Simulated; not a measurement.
# How long does CCSDTQ take for SiAsH2?

SiAsH2 has 4 atoms, and is taken here with a charge of +1 and with spin multiplicity 1. A run at the CCSDTQ/cc-pVDZ level (55 basis functions) finished in 13 s, on one NVIDIA H100 GPU and 2 threads of an AMD EPYC 7R13 (Zen 3). Every run below took under a minute.

Neighbour distances: Si–As 2.16 Å, Si–H 1.49 Å. Single points, run with an electronic-structure code.

| Method | Basis | Energy (hartree) | Correlation energy (hartree) | Wall time | Hardware | Notes |
| --- | --- | --- | --- | --- | --- | --- |
| LDA | cc-pVTZ (105 functions) | −2521.77826 | – | 6.5 s | 1 thread, AMD EPYC 7R13 (Zen 3) | unrestricted |
| PBE | cc-pVTZ (105 functions) | −2525.76459 | – | 14 s | 1 thread, AMD EPYC 7R13 (Zen 3) | unrestricted |
| r²SCAN | cc-pVTZ (105 functions) | −2526.21353 | – | 34 s | 1 thread, AMD EPYC 7R13 (Zen 3) | unrestricted |
| HF | cc-pVTZ (105 functions) | −2524.03291 | – | 11 s | 1 thread, AMD EPYC 7R13 (Zen 3) | unrestricted |
| B3LYP | cc-pVTZ (105 functions) | −2526.31781 | – | 14 s | 1 thread, AMD EPYC 7R13 (Zen 3) | unrestricted |
| PBE0 | cc-pVTZ (105 functions) | −2525.85601 | – | 12 s | 1 thread, AMD EPYC 7R13 (Zen 3) | unrestricted |
| ωB97M-V | cc-pVTZ (105 functions) | −2526.10293 | – | 42 s | 1 thread, AMD EPYC 7R13 (Zen 3) | unrestricted |
| B2PLYP | cc-pVTZ (105 functions) | −2525.71840 | – | 14 s | 1 thread, AMD EPYC 7R13 (Zen 3) | 19 frozen orbitals; unrestricted |
| RPA@PBE | cc-pVTZ (105 functions) | −2524.39380 | −0.40412 | 19 s | 1 thread, AMD EPYC 7R13 (Zen 3) | 19 frozen orbitals; unrestricted |
| CCSD(T) | cc-pVTZ (105 functions) | −2524.26198 | −0.25135 | 4.2 s | 1 thread, AMD EPYC 7R13 (Zen 3) | 19 frozen orbitals |
| CCSDT(Q) | cc-pVTZ (105 functions) | −2524.26455 | −0.25391 | 9.0 s | 1 × NVIDIA H100 + 2 threads, AMD EPYC 7R13 (Zen 3) | 19 frozen orbitals |
| CCSDTQ | cc-pVDZ (55 functions) | −2524.13468 | −0.21132 | 13 s | 1 × NVIDIA H100 + 2 threads, AMD EPYC 7R13 (Zen 3) | 19 frozen orbitals |

No ratio to PBE/cc-pVTZ is drawn for the higher levels, because of different hardware or settings or searches for a lower state. ⟨S²⟩ of the unrestricted determinant reaches 0.94, against 0.00 for a pure spin state. CCSDT(Q)/cc-pVTZ lies 2.57 millihartree below CCSD(T)/cc-pVTZ.

The CCSDTQ/cc-pVDZ run was launched with `dft run in.yaml --threads 2 --pin off --events-out ev --progress --plain --max-ram 16896MiB --backend cuda --devices 0, --max-vram 18GiB`.

Times are wall-clock times, each measured once on a host shared with other jobs, which makes it rough. Other jobs may have used the GPU too. The program was a development build of December 2026, and later builds may differ in speed. Unless noted, its times include a search for a lower state from other starts. The results hold for the settings shown, and need not be converged.
